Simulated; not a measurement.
# What r²SCAN and CCSD(T) cost for C5H5ClS

C5H5ClS (SMILES Cc1cc(Cl)cs1) has 12 atoms, and is taken here as neutral and with spin multiplicity 1. A run at the CCSD(T)/def2-SVP level (131 basis functions) took 14 s, on 4 threads of an Arm Neoverse V2. Every run below took under a minute.

Neighbour distances: C–Cl 1.74 Å, C–S 1.73 to 1.75 Å, C–C 1.38 to 1.50 Å, C–H 1.10 to 1.11 Å. Single points, computed with an electronic-structure code. Each run used 4 threads of an Arm Neoverse V2.

| Method | Basis | Energy (hartree) | Correlation energy (hartree) | Wall time | Notes |
| --- | --- | --- | --- | --- | --- |
| MP2 | def2-TZVPP (309 functions) | −1050.52632 | −1.17308 | 6.6 s | 15 frozen orbitals |
| CCSD(T) | def2-SVP (131 functions) | −1049.86785 | −1.02550 | 14 s | 15 frozen orbitals |

No ratio is drawn from the two times, since the runs differ in settings.

Another geometry was used too. Neighbour distances: C–Cl 1.72 Å, C–S 1.72 to 1.74 Å, C–C 1.36 to 1.49 Å, C–H 1.07 to 1.09 Å. Single point, run with an electronic-structure code. Settings: def2-SVP (131 functions); no search from other starts. r²SCAN-D4 took 10 s on 2 threads of an AMD EPYC (Zen 3). Result: energy −1051.34629 hartree, HOMO–LUMO gap 4.55 eV.

The CCSD(T)/def2-SVP run was launched with `dft run input.yaml --threads 4 --pin off --max-ram 7830MiB --events-out events.jsonl --progress --plain --runs-dir runs`.

Times are wall-clock times, each measured once on a shared host, where other jobs can slow it. The program was a development build of December 2026, and later builds may differ in speed. Unless noted, its times include a search for a lower state from other starts. The results hold for the settings shown, and need not be converged.
